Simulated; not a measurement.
# How long does CCSD(T) take for Si2H3SO?

Si2H3SO has 7 atoms, and is taken here with a charge of +1 and with spin multiplicity 1. A run at the CCSD(T)/def2-TZVPP level (199 basis functions) finished in 42 s, on 2 threads of an Arm Neoverse V2. Every run below took under a minute.

Neighbour distances include: Si–S 2.06 Å, Si–Si 2.36 Å, S–O 1.65 Å, Si–O 1.69 Å. Single points, run with an electronic-structure code. Settings: def2-TZVPP (199 functions). Hardware for each run: 2 threads of an Arm Neoverse V2.
- PBE-D4: 2.0 s; energy −1053.44432 hartree
- r²SCAN-D4: 4.3 s; energy −1053.86338 hartree
- B3LYP-D4: 2.6 s; energy −1054.04533 hartree
- PBE0-D4: 2.7 s; energy −1053.52127 hartree, HOMO–LUMO gap 4.53 eV
- ωB97M-V: 9.5 s; energy −1053.89482 hartree
- CCSD(T) (16 frozen orbitals): 42 s; energy −1052.48077 hartree, correlation energy −0.68314 hartree

On like hardware and at like settings, r²SCAN-D4 took about 2.2 times as long as PBE-D4, ωB97M-V about 4.8 times and CCSD(T) about 21 times.

The CCSD(T) run was launched with `dft run in.yaml --threads 2 --pin off --events-out ev --progress --plain --max-ram 4352MiB`.

Each time is the wall time of a single run on a shared host, where other jobs can slow it. The program was a development build of December 2026, and later builds may differ in speed. Unless noted, its times include a search for a lower state from other starts. The results hold for the settings shown, and need not be converged.
